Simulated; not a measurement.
# Timings for VH6O3F3: PBE and PBE0

VH6O3F3 has 13 atoms, and is taken here with a charge of −1 and with spin multiplicity 4, which need not be its ground state. A run at the PBE0-D4/def2-TZVPD level (342 basis functions) finished in 35 s, on 4 threads of an Arm Neoverse V1, building on an earlier run. Every run below took under a minute.

Neighbour distances: V–F 2.00 to 2.13 Å, V–O 2.24 to 2.28 Å, V–H 2.21 to 2.28 Å, O–H 0.96 to 1.01 Å. Single points, run with an electronic-structure code. Settings: def2-TZVPD (342 functions); unrestricted; no search from other starts; started from an earlier run. Hardware for each run: 4 threads of an Arm Neoverse V1.
- PBE-D4: 16 s; energy −1472.59429 hartree
- PBE0-D4: 35 s; energy −1472.60753 hartree

No ratio is drawn from the two times, because of a start from an earlier run. The highest filled level lies above zero in at least one run, where the extra charge is then held only by the finite basis.

The PBE0-D4 run was launched with `dft run in.yaml --threads 4 --pin off --events-out ev --progress --plain --max-ram 8704MiB`.

Times are wall-clock times, each measured once on a shared host, where other jobs can slow it. The program was a development build of December 2026, and later builds may differ in speed. The results hold for the settings shown, and need not be converged.
